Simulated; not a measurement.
# InPH4O3: results and run times by method

InPH4O3 has 9 atoms, and is taken here as neutral and with spin multiplicity 1. A run at the CCSD(T)/def2-TZVPP level (241 basis functions) needed 3.6 min, on 4 threads of an Arm Neoverse V1.

Neighbour distances include: In–P 2.99 Å, In–O 2.11 to 2.32 Å, P–O 1.56 to 1.76 Å, In–H 1.71 Å. Single points, run with an electronic-structure code. Settings: core potential. Hardware for each run: 4 threads of an Arm Neoverse V1.

| Method | Basis | Energy (hartree) | Correlation energy (hartree) | HOMO–LUMO gap (eV) | Dipole (D) | Wall time | Notes |
| --- | --- | --- | --- | --- | --- | --- | --- |
| LDA | def2-TZVPP (241 functions) | −756.58722 | – | 3.84 | – | 1.4 s |  |
| BLYP-D4 | def2-TZVPP (241 functions) | −759.70934 | – | 3.90 | – | 2.5 s |  |
| B97M-V | def2-TZVPP (241 functions) | −759.62492 | – | 4.34 | – | 9.5 s |  |
| r²SCAN-D4 | def2-TZVPP (241 functions) | −759.71588 | – | 4.51 | 2.85 | 5.0 s | also forces |
| HSE06-D4 | def2-TZVPP (241 functions) | −759.39129 | – | 5.15 | – | 3.6 s |  |
| PBE0-D4 | def2-TZVPP (241 functions) | −759.40999 | – | 5.91 | – | 3.4 s |  |
| r²SCAN0-D4 | def2-TZVPP (241 functions) | −759.64006 | – | 6.29 | – | 5.5 s |  |
| PBE-QIDH | def2-TZVPP (241 functions) | −759.08675 | – | – | – | 6.5 s | 12 frozen orbitals |
| MP2 | def2-QZVPP (443 functions) | −758.52017 | −1.41893 | – | – | 20 s | 12 frozen orbitals |
| RPA@PBE | def2-TZVPP (241 functions) | −758.75366 | −1.76115 | – | – | 7.0 s | 12 frozen orbitals |
| CCSD(T) | def2-TZVPP (241 functions) | −758.29141 | −1.21364 | – | – | 3.6 min | 12 frozen orbitals |

On like hardware and at like settings, PBE-QIDH/def2-TZVPP took about 4.8 times as long as LDA/def2-TZVPP, RPA@PBE/def2-TZVPP about 5.2 times and CCSD(T)/def2-TZVPP about 160 times. No ratio to LDA/def2-TZVPP is drawn for r²SCAN-D4/def2-TZVPP or MP2/def2-QZVPP, since the runs differ in settings.

The CCSD(T)/def2-TZVPP run was launched with `dft run in.yaml --threads 4 --pin off --events-out ev --progress --plain --max-ram 10444MiB`.

Each time is the wall time of a single run on a shared host, where other jobs can slow it. The times of the program are those of a development build of December 2026. Unless noted, its times include a search for a lower state from other starts. Results belong to these settings; their convergence is not shown here.
